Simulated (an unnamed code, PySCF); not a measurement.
# What CCSD(T) cost for CH5B2F

CH5B2F (SMILES BCBF) has 9 atoms, and is taken here as neutral and with spin multiplicity 1. A run at the CCSD(T)/def2-TZVPP level (194 basis functions) took 56 s in the unnamed code, on 2 threads of an Arm Neoverse V2.

Neighbour distances: B–F 1.32 Å, B–C 1.55 to 1.56 Å, C–H 1.09 to 1.10 Å, B–H 1.20 Å. Single points, run with the unnamed code. Each run used 2 threads of an Arm Neoverse V2.

| Method | Basis | Energy (hartree) | Correlation energy (hartree) | HOMO–LUMO gap (eV) | Dipole (D) | Wall time | Notes |
| --- | --- | --- | --- | --- | --- | --- | --- |
| LDA | def2-TZVPP (194 functions) | −189.15210 | – | 4.58 | – | 1.1 s |  |
| BLYP-D4 | def2-TZVPP (194 functions) | −190.71376 | – | 4.86 | – | 1.9 s |  |
| B97M-V | def2-TZVPP (194 functions) | −190.75335 | – | 5.48 | – | 8.0 s |  |
| r²SCAN-D4 | def2-TZVPP (194 functions) | −190.66143 | – | 5.46 | 1.16 | 4.1 s | also forces |
| BHLYP-D4 | def2-TZVPP (194 functions) | −190.68933 | – | 9.63 | – | 2.2 s |  |
| HSE06-D4 | def2-TZVPP (194 functions) | −190.53557 | – | 6.42 | – | 2.6 s |  |
| PBE0-D4 | def2-TZVPP (194 functions) | −190.54650 | – | 7.21 | – | 2.4 s |  |
| B2PLYP | def2-TZVPP (194 functions) | −190.62088 | – | – | – | 4.1 s | 4 frozen orbitals |
| MP2 | def2-QZVPP (378 functions) | −190.38575 | −0.66986 | – | – | 15 s | 4 frozen orbitals |
| RPA@PBE | def2-TZVPP (194 functions) | −190.71150 | −1.04566 | – | – | 4.4 s | 4 frozen orbitals |
| CCSD(T) | def2-TZVPP (194 functions) | −190.38647 | −0.67951 | – | – | 56 s | 4 frozen orbitals |

On like hardware and at like settings, B2PLYP/def2-TZVPP took about 3.9 times as long as LDA/def2-TZVPP, RPA@PBE/def2-TZVPP about 4.2 times and CCSD(T)/def2-TZVPP about 53 times. No ratio to LDA/def2-TZVPP is drawn for r²SCAN-D4/def2-TZVPP or MP2/def2-QZVPP, since the runs differ in settings.

Another geometry was used too. Neighbour distances: B–F 1.32 Å, B–C 1.55 to 1.56 Å, C–H 1.10 to 1.11 Å, B–H 1.21 Å. NMR calculations, computed with PySCF 2.14.0 (with in-house routines). Settings: pcSseg-2 (214 functions); density fitting. Hardware for each run: 1 thread of an Arm Neoverse V2.

| Method | Mean C shielding (ppm) | Mean H shielding (ppm) | HOMO–LUMO gap (eV) |
| --- | --- | --- | --- |
| PBE | 123.0 | 25.52 | 4.72 |
| B3LYP | 128.3 | 26.06 | 6.71 |

The CCSD(T)/def2-TZVPP run was launched with `dft run in.yaml --threads 2 --pin off --events-out ev --progress --plain --max-ram 4352MiB`.

Each time is the wall time of a single run on a host shared with other jobs, which makes it rough. The times of the unnamed code are those of a development build of December 2026. Unless noted, its times include a search for a lower state from other starts. The results hold for the settings shown, and need not be converged.
